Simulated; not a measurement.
# How long does r²SCAN take for C4H9ClMg?

C4H9ClMg has 15 atoms, and is taken here as neutral and with spin multiplicity 1. A run at the r²SCAN-D4/def2-SVP level (137 basis functions) needed 3.9 s, on 2 threads of an Arm Neoverse V1. Every run below took under ten seconds.

Neighbour distances include: Mg–Cl 2.35 Å, C–Cl 1.83 Å, Mg–C 2.10 to 2.58 Å, C–C 1.50 to 1.53 Å. Single points, computed with an electronic-structure code. Hardware for each run: 2 threads of an Arm Neoverse V1.

| Method | Basis | Energy (hartree) | Wall time | Notes |
| --- | --- | --- | --- | --- |
| r²SCAN-D4 | def2-SVP (137 functions) | −817.60871 | 3.9 s | no search from other starts |
| HF | STO-3G (47 functions) | −806.56492 | 0.28 s |  |

No ratio is drawn from the two times, since the runs differ in settings.

The r²SCAN-D4/def2-SVP run was launched with `dft run input.yaml --threads 2 --pin off --max-ram 4350MiB --events-out events.jsonl --progress --plain --runs-dir runs`.

Each time is the wall time of a single run on a host shared with other jobs, which makes it rough. The program was a development build of December 2026, and later builds may differ in speed. Unless noted, its times include a search for a lower state from other starts. The results hold for the settings shown, and need not be converged.
